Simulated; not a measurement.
# What PBE and CCSD(T) cost for C2H7AlF2

C2H7AlF2 has 12 atoms, and is taken here as neutral and with spin multiplicity 1. A run at the CCSD(T)/def2-TZVPP level (264 basis functions) needed 33 s, on 8 threads of an Intel Xeon Platinum 8559C (Emerald Rapids). Every run below took under a minute.

Neighbour distances: Al–F 1.72 to 2.09 Å, Al–C 1.94 Å, F–H 0.96 Å, C–H 1.09 to 1.10 Å. Single points, computed with an electronic-structure code. Each one ran with 8 threads of an Intel Xeon Platinum 8559C (Emerald Rapids).

| Method | Basis | Energy (hartree) | Correlation energy (hartree) | HOMO–LUMO gap (eV) | Wall time | Notes |
| --- | --- | --- | --- | --- | --- | --- |
| LDA | def2-TZVPP (264 functions) | −519.68414 | – | – | 0.50 s |  |
| PBE-D4 | def2-TZVPP (264 functions) | −522.34393 | – | – | 0.60 s |  |
| B97M-V | def2-TZVPP (264 functions) | −522.65639 | – | – | 1.8 s |  |
| r²SCAN-D4 | def2-TZVPP (264 functions) | −522.62906 | – | – | 1.0 s |  |
| HF | STO-3G (36 functions) | −514.05335 | – | – | 0.10 s |  |
| B3LYP-D4 | def2-TZVPP (264 functions) | −522.83011 | – | – | 0.80 s |  |
| PBE0-D4 | def2-TZVPP (264 functions) | −522.38285 | – | 8.16 | 0.90 s |  |
| ωB97M-V | def2-TZVPP (264 functions) | −522.66648 | – | – | 1.9 s |  |
| B2PLYP | def2-TZVPP (264 functions) | −522.48687 | – | – | 1.5 s | 9 frozen orbitals |
| MP2 | def2-QZVPP (508 functions) | −521.91115 | −1.04823 | – | 6.5 s | 9 frozen orbitals |
| RPA@PBE | def2-TZVPP (264 functions) | −522.33361 | −1.54783 | – | 1.6 s | 9 frozen orbitals |
| CCSD(T) | def2-TZVPP (264 functions) | −521.87762 | −1.03555 | – | 33 s | 9 frozen orbitals |

At the same numerical settings on the same kind of machine, B2PLYP/def2-TZVPP took about 0.83 times as long as B97M-V/def2-TZVPP, RPA@PBE/def2-TZVPP about 0.86 times and CCSD(T)/def2-TZVPP about 18 times. A ratio under one can come from fewer iterations or a quieter host. No ratio to B97M-V/def2-TZVPP is drawn for B3LYP-D4/def2-TZVPP, PBE0-D4/def2-TZVPP or MP2/def2-QZVPP, because of different settings or a very short run.

The CCSD(T)/def2-TZVPP run was launched with `dft run in.yaml --threads 8 --pin off --events-out ev --progress --plain --max-ram 19148MiB`.

Times are wall-clock times, each measured once on a host shared with other jobs, which makes it rough. The program was a development build of December 2026, and later builds may differ in speed. Unless noted, its times include a search for a lower state from other starts. Results belong to these settings; their convergence is not shown here.
